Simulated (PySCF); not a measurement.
# Timings for C5H9F3N: B97-D and PBE0

C5H9F3N (SMILES FC(F)(F)C1CCC[NH2+]1) has 18 atoms, and is taken here with a charge of +1 and with spin multiplicity 1. An NMR calculation at the PBE0/ANO-RCC-VDZP level (171 basis functions) needed 81 s in PySCF, on 1 thread of an Arm Neoverse N1. Every run below took under five minutes.

Neighbour distances include: C–F 1.32 to 1.34 Å, C–N 1.49 to 1.50 Å, C–C 1.52 to 1.54 Å, N–H 1.03 Å. NMR calculations, run with PySCF 2.14.0 (with in-house routines). Settings: density fitting. Each run used 1 thread of an Arm Neoverse N1.

| Method | Basis | Mean C shielding (ppm) | Mean H shielding (ppm) | HOMO–LUMO gap (eV) | Wall time | Notes |
| --- | --- | --- | --- | --- | --- | --- |
| B97-D | pcSseg-1 (198 functions) | 117.7 | 28.00 | 8.33 | 42 s | continuum solvent, chloroform |
| PBE0 | ANO-RCC-VDZP (171 functions) | 128.3 | 28.09 | 9.83 | 81 s |  |

No cost ratio is given, since the runs differ in settings.

Each time is the wall time of a single run on a shared host, where other jobs can slow it. Results belong to these settings; their convergence is not shown here.
